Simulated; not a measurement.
# The cost of calculations on Si2H4Cl

Si2H4Cl has 7 atoms, and is taken here with a charge of +1 and with spin multiplicity 1. A run at the CCSD(T)/def2-TZVPP level (182 basis functions) finished in 24 s, on 2 threads of an Arm Neoverse V2.

Neighbour distances: Si–Cl 2.34 Å, Si–Si 2.25 Å, Cl–H 1.30 Å, Si–H 1.48 to 1.49 Å. Single points, computed with an electronic-structure code. Settings: def2-TZVPP (182 functions). Each run used 2 threads of an Arm Neoverse V2.

| Method | Energy (hartree) | Correlation energy (hartree) | HOMO–LUMO gap (eV) | Wall time | Notes |
| --- | --- | --- | --- | --- | --- |
| PBE-D4 | −1040.78478 | – | – | 1.6 s |  |
| r²SCAN-D4 | −1041.17849 | – | – | 3.5 s |  |
| B3LYP-D4 | −1041.33504 | – | – | 1.9 s |  |
| PBE0-D4 | −1040.87122 | – | 3.66 | 2.2 s |  |
| ωB97M-V | −1041.18689 | – | – | 7.5 s |  |
| CCSD(T) | −1039.87952 | −0.49856 | – | 24 s | 15 frozen orbitals |

On like hardware and at like settings, r²SCAN-D4 took about 2.3 times as long as PBE-D4, ωB97M-V about 4.8 times and CCSD(T) about 15 times.

The CCSD(T) run was launched with `dft run in.yaml --threads 2 --pin off --events-out ev --progress --plain --max-ram 4352MiB`.

Each time is the wall time of a single run on a host shared with other jobs, which makes it rough. The program was a development build of December 2026, and later builds may differ in speed. Unless noted, its times include a search for a lower state from other starts. The results hold for the settings shown, and need not be converged.
